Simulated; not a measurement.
# What PBE and HSE06 cost for Si12O22

The system is a supercell of composition Si12O22 with a charge of +3 per cell. A run at the HSE06 level (34 atoms, 1×1×1 shifted k mesh) finished in 40 s, on 8 threads of an Intel Xeon Platinum 8259CL (Cascade Lake), building on an earlier run. Every run below took under a minute.

Cell: 34 atoms, edges of 7.454, 7.454 and 10.042 Å, angles of 70.3°, 70.3° and 71.4°, 14.15 Å³ per atom. Single points with forces, run with an electronic-structure code. Settings: a 1×1×1 shifted k mesh; spin-polarised; total moment held. Each one ran with 8 threads of an Intel Xeon Platinum 8259CL (Cascade Lake).
- PBE (plane waves to 550 eV with PAW (an earlier set)): 5.7 s; gap 1.50 eV, largest force 0.011 eV/Å, net moment 1.00 μB
- r²SCAN (plane waves to 500 eV with PAW (an earlier set)): 9.6 s; gap 2.31 eV, largest force 0.444 eV/Å, net moment 1.00 μB
- HSE06 (plane waves to 420 eV with PAW (an earlier set); started from an earlier run; also populations, field gradients and analysis of states): 40 s; gap 2.86 eV, largest force 0.521 eV/Å, net moment 1.00 μB

No ratio to PBE is drawn for r²SCAN or HSE06, since the runs differ in settings.

The HSE06 run was launched with `dft run input.yaml --threads 8 --pin off --max-ram 18841MiB --backend cpu --events-out ev --progress --plain --runs-dir out`.

Times are wall-clock times, each measured once on a host shared with other jobs, which makes it rough. The program was a development build of December 2026, and later builds may differ in speed. With spin, its times can include a search for a lower state. Gaps lie between the cell's highest filled and lowest empty level on the k mesh. The 1×1×1 mesh is coarse, and a denser one would cost more. Results belong to these settings; their convergence is not shown here.
